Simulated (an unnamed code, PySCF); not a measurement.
# The cost of calculations on HfH2SeOClF

HfH2SeOClF (SMILES [OH][Hf]([F])([Cl])[SeH]) has 7 atoms, and is taken here as neutral and with spin multiplicity 1. A run at the CCSD(T)/def2-TZVPP level (236 basis functions) needed 5.6 min in the unnamed code, on 4 threads of an Arm Neoverse V2.

Neighbour distances include: Hf–Se 2.58 Å, Hf–Cl 2.35 Å, Hf–F 1.89 Å, Hf–O 1.89 Å. Single points, computed with the unnamed code. Settings: core potential. Hardware for each run: 4 threads of an Arm Neoverse V2.

| Method | Basis | Energy (hartree) | Correlation energy (hartree) | HOMO–LUMO gap (eV) | Dipole (D) | Wall time | Notes |
| --- | --- | --- | --- | --- | --- | --- | --- |
| LDA | def2-TZVPP (236 functions) | −3080.24247 | – | 4.13 | – | 2.0 s |  |
| BLYP-D4 | def2-TZVPP (236 functions) | −3086.44558 | – | 4.12 | – | 3.2 s |  |
| B97M-V | def2-TZVPP (236 functions) | −3085.82961 | – | 4.69 | – | 13 s |  |
| r²SCAN-D4 | def2-TZVPP (236 functions) | −3086.34858 | – | 4.68 | 3.18 | 7.0 s | also forces |
| BHLYP-D4 | def2-TZVPP (236 functions) | −3086.25723 | – | 8.02 | – | 4.4 s |  |
| HSE06-D4 | def2-TZVPP (236 functions) | −3085.80431 | – | 5.39 | – | 4.7 s |  |
| PBE0-D4 | def2-TZVPP (236 functions) | −3085.81769 | – | 6.16 | – | 4.4 s |  |
| PBE-QIDH | def2-TZVPP (236 functions) | −3085.31360 | – | – | – | 7.5 s | 16 frozen orbitals |
| MP2 | def2-QZVPP (414 functions) | −3084.44807 | −1.68827 | – | – | 19 s | 16 frozen orbitals |
| RPA@PBE | def2-TZVPP (236 functions) | −3084.52587 | −1.92134 | – | – | 7.0 s | 16 frozen orbitals |
| CCSD(T) | def2-TZVPP (236 functions) | −3084.02778 | −1.33687 | – | – | 5.6 min | 16 frozen orbitals |

With matching settings and hardware, PBE-QIDH/def2-TZVPP took about 3.8 times as long as LDA/def2-TZVPP, RPA@PBE/def2-TZVPP about 3.5 times and CCSD(T)/def2-TZVPP about 170 times. No ratio to LDA/def2-TZVPP is drawn for r²SCAN-D4/def2-TZVPP or MP2/def2-QZVPP, since the runs differ in settings.

Another geometry was used too. Neighbour distances include: Hf–Se 2.58 Å, Hf–Cl 2.35 Å, Hf–F 1.90 Å, Hf–O 1.89 Å. Single points, computed with the unnamed code. Settings: core potential.

| Method | Basis | Energy (hartree) | Correlation energy (hartree) | HOMO–LUMO gap (eV) | Dipole (D) | Wall time | Hardware | Notes |
| --- | --- | --- | --- | --- | --- | --- | --- | --- |
| PBE-D4 | def2-TZVPP (236 functions) | −3085.74256 | – | 4.27 | 2.35 | 4.3 s | 2 threads, AMD EPYC 7R13 (Zen 3) | also forces |
| MP2 | def2-QZVPP (414 functions) | −3084.44893 | −1.68837 | – | – | 4.6 s | 1 × NVIDIA H100 + 2 threads, AMD EPYC 7R13 (Zen 3) | 16 frozen orbitals |
| CCSD(T) | def2-TZVPP (236 functions) | −3084.02857 | −1.33692 | – | – | 7.0 s | 1 × NVIDIA H100 + 2 threads, AMD EPYC 7R13 (Zen 3) | 16 frozen orbitals |

No ratio to PBE-D4/def2-TZVPP is drawn for MP2/def2-QZVPP or CCSD(T)/def2-TZVPP, since the runs differ in hardware and settings.

Neighbour distances include: Hf–Se 2.58 Å, Hf–Cl 2.35 Å, Hf–F 1.89 Å, Hf–O 1.89 Å. Single points, computed with PySCF 2.14.0. Settings: core potential. Each one ran with 1 thread of an Intel Xeon at 2.5 GHz (Skylake/Cascade Lake).

| Method | Basis | Energy (hartree) | HOMO–LUMO gap (eV) | Dipole (D) | Notes |
| --- | --- | --- | --- | --- | --- |
| HF | def2-SVP (120 functions) | −3081.99345 | 11.71 | 3.58 | also forces |
| PBE0 | def2-SVP (120 functions) | −3085.12764 | 6.14 | 3.45 | also forces |
| B2PLYP | def2-TZVP (199 functions) | −3085.70941 | – | – | 16 frozen orbitals |

The CCSD(T)/def2-TZVPP (CPU) run was launched with `dft run in.yaml --threads 4 --pin off --events-out ev --progress --plain --max-ram 10444MiB`.

Times are wall-clock times, each measured once on a host shared with other jobs, which makes it rough. Other jobs may have used the GPU too. The times of the unnamed code are those of a development build of December 2026. Unless noted, its times include a search for a lower state from other starts. The results hold for the settings shown, and need not be converged.
